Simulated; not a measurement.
# How long does HSE06 take for Cu2InGaS4?

The system is a periodic cell of composition Cu2InGaS4. A run at the HSE06 level (64 atoms, 1×1×1 k mesh) needed 59 s, on one NVIDIA H100 GPU and 11 threads of an AMD EPYC 7R13 (Zen 3). Every run below took under a minute.

Cell: 64 atoms, space group P1, edges of 10.743, 10.764 and 10.780 Å, angles of 90°, 19.48 Å³ per atom. Single points with forces, populations and analysis of states, run with an electronic-structure code. Settings: a 1×1×1 k mesh; no spin polarisation. Hardware for each run: one NVIDIA H100 GPU and 11 threads of an AMD EPYC 7R13 (Zen 3).
- PBE (plane waves to 420 eV with PAW; also fields on a grid): 13 s; gap 0.39 eV, largest force 0.249 eV/Å
- r²SCAN (plane waves to 500 eV with PAW): 17 s; gap 0.74 eV, largest force 0.397 eV/Å
- HSE06 (plane waves to 420 eV with PAW; also fields on a grid): 59 s; gap 1.63 eV, largest force 0.705 eV/Å

No ratio to PBE is drawn for r²SCAN or HSE06, because of different settings or a GPU on a shared host. From PBE to HSE06 the gap goes from 0.39 to 1.63 eV.

The HSE06 run was launched with `dft run in.yaml --threads 11 --pin off --max-ram 161500MiB --runs-dir r --events-out ev --progress --plain --backend cuda --devices 0, --max-vram 75GiB`.

Each time is the wall time of a single run on a host shared with other jobs, which makes it rough. Other jobs may have used the GPU too. The program was a development build of December 2026, and later builds may differ in speed. Gaps are read on the k mesh, which can miss the band edges. The results hold for the settings shown, and need not be converged.
